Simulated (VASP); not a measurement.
The cost of calculations on CeIr5

The system is a crystal of composition CeIr5. A run at the r²SCAN level (6 atoms, 4×4×4 k mesh) needed 17 min in VASP, with 1 MPI rank on an Intel Xeon Platinum 8559C (Emerald Rapids).

Cell: 6 atoms, space group P6/mmm, edges of 5.322, 5.322 and 4.360 Å, angles of 90°, 90° and 120°, 17.82 Å³ per atom. Single point with forces, stress and fields on a grid, run with VASP 6.6.1. Settings: plane waves to 520 eV with PAW (Ce, Ir); a 5×5×6 k mesh; no spin polarisation. PBE took 7.2 min with 1 MPI rank on an AMD EPYC 9R45 (Zen 5). Result: no gap, pressure −1.7 GPa.

Another cell: 6 atoms, space group P6/mmm, edges of 5.352, 5.352 and 4.308 Å, angles of 90°, 90° and 120°, 17.81 Å³ per atom. Single point with forces, stress and fields on a grid, computed with VASP 6.6.1. Settings: plane waves to 800 eV with PAW (Ce, Ir); a 4×4×4 k mesh; no spin polarisation. r²SCAN took 17 min with 1 MPI rank on an Intel Xeon Platinum 8559C (Emerald Rapids). Result: no gap, pressure −4.8 GPa.

The time of r²SCAN includes a first step with PBE, which took 4.4 min.

Each step of the r²SCAN run was launched with:
    mpirun -np 1 vasp_std > vasp.out

Times are wall-clock times, each measured once on a host shared with other jobs, which makes it rough. Results belong to these settings; their convergence is not shown here.
